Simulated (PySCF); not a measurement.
How long does PBE0 take for C4H4Cl2?

C4H4Cl2 (SMILES CC1=C(Cl)C1Cl) has 10 atoms, and is taken here as neutral and with spin multiplicity 1. A run at the PBE0/def2-SVP level (112 basis functions) finished in 3.3 s in PySCF, on 1 thread of an Arm Neoverse V2.

Neighbour distances: C–Cl 1.68 to 1.79 Å, C–C 1.31 to 1.50 Å, C–H 1.08 to 1.09 Å. NMR calculation, run with PySCF 2.14.0 (with in-house routines). Settings: pcSseg-1 (136 functions); density fitting; continuum solvent, dimethylsulfoxide. WP04 took 8.6 s on 1 thread of an Arm Neoverse V2. Result: mean C shielding 91.2 ppm, mean H shielding 29.05 ppm, HOMO–LUMO gap 6.46 eV.

The geometry is the same as above. Single point, computed with PySCF 2.14.0 (with in-house routines). Settings: def2-SVP (112 functions); density fitting; continuum solvent, dimethylsulfoxide. PBE0 took 3.3 s on 1 thread of an Arm Neoverse V2. Result: energy −1074.26887 hartree, HOMO–LUMO gap 7.45 eV, dipole 3.39 D.

Times are wall-clock times, each measured once on a shared host, where other jobs can slow it. The results hold for the settings shown, and need not be converged.
